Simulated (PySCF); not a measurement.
# The cost of calculations on C7H12N2Si

C7H12N2Si (SMILES CN([SiH3])Cc1ccncc1) has 22 atoms, and is taken here as neutral and with spin multiplicity 1. An NMR calculation at the PBE0/pcSseg-1 level (237 basis functions) finished in 51 s in PySCF, on 1 thread of an Arm Neoverse V1. Every run below took under five minutes.

Neighbour distances include: Si–N 1.74 Å, C–N 1.33 to 1.45 Å, C–C 1.39 to 1.51 Å, Si–H 1.49 to 1.50 Å. NMR calculations, run with PySCF 2.14.0 (with in-house routines). Settings: pcSseg-1 (237 functions); density fitting. Each run used 1 thread of an Arm Neoverse V1.

| Method | Mean C shielding (ppm) | Mean H shielding (ppm) | HOMO–LUMO gap (eV) | Wall time | Notes |
| --- | --- | --- | --- | --- | --- |
| KT3 | 75.1 | 26.34 | 3.93 | 75 s |  |
| PBE0 | 68.3 | 26.18 | 5.98 | 51 s | also field gradients |

No cost ratio is given, since the runs differ in settings.

Each time is the wall time of a single run on a host shared with other jobs, which makes it rough. Results belong to these settings; their convergence is not shown here.
